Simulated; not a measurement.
How long does CCSD(T) take for PNH?

PNH has 3 atoms, and is taken here as neutral and with spin multiplicity 6, which need not be its ground state. A run at the CCSD(T)/def2-QZVPP level (157 basis functions) took 13 s, on 4 threads of an Arm Neoverse V1. Every run below took under a minute.

Neighbour distances: P–N 1.80 Å, P–H 1.43 Å. Single points, run with an electronic-structure code. Settings: unrestricted.

Method    Basis                       Energy (hartree)  Correlation energy (hartree)  Dipole (D)  Wall time  Hardware                                            Notes
PBE       cc-pVDZ (37 functions)      −396.10125        –                             –           0.79 s     1 thread, AMD EPYC 7R13 (Zen 3)
r²SCAN    cc-pVDZ (37 functions)      −396.27967        –                             0.34        1.3 s      1 thread, AMD EPYC 7R13 (Zen 3)                     also forces
HF        cc-pVDZ (37 functions)      −395.49138        –                             –           0.30 s     1 thread, AMD EPYC 7R13 (Zen 3)
B3LYP     cc-pVDZ (37 functions)      −396.34057        –                             –           0.79 s     1 thread, AMD EPYC 7R13 (Zen 3)
BHLYP     cc-pVDZ (37 functions)      −396.30154        –                             –           0.79 s     1 thread, AMD EPYC 7R13 (Zen 3)
ωB97M-V   cc-pVDZ (37 functions)      −396.27692        –                             0.38        3.6 s      1 thread, AMD EPYC 7R13 (Zen 3)                     also forces
B2PLYP    cc-pVDZ (37 functions)      −396.14038        –                             –           0.97 s     1 thread, AMD EPYC 7R13 (Zen 3)                     6 frozen orbitals
RPA@PBE   cc-pVDZ (37 functions)      −395.81825        −0.34789                      –           0.88 s     1 thread, AMD EPYC 7R13 (Zen 3)                     6 frozen orbitals
CCSD(T)   cc-pVDZ (37 functions)      −395.70599        −0.21461                      –           2.2 s      1 thread, AMD EPYC 7R13 (Zen 3)                     6 frozen orbitals; also forces
CCSD(T)   def2-QZVPP (157 functions)  −395.83337        −0.29334                      –           13 s       4 threads, Arm Neoverse V1                          6 frozen orbitals
CCSDT(Q)  cc-pVDZ (37 functions)      −395.70748        −0.21609                      –           8.5 s      1 thread, AMD EPYC 7R13 (Zen 3)                     6 frozen orbitals
CCSDTQ    cc-pVDZ (37 functions)      −395.70752        −0.21613                      –           50 s       1 × NVIDIA H100 + 2 threads, AMD EPYC 7R13 (Zen 3)  6 frozen orbitals

No ratio to PBE/cc-pVDZ is drawn for the higher levels, because of different hardware or settings or searches for a lower state. CCSDTQ/cc-pVDZ lies 1.53 millihartree below CCSD(T)/cc-pVDZ.

The CCSD(T)/def2-QZVPP run was launched with:
    dft run in.yaml --threads 4 --pin off --events-out ev --progress --plain --max-ram 9574MiB

Each time is the wall time of a single run on a shared host, where other jobs can slow it. Other jobs may have used the GPU too. The program was a development build of December 2026, and later builds may differ in speed. Unless noted, its times include a search for a lower state from other starts. The results hold for the settings shown, and need not be converged.
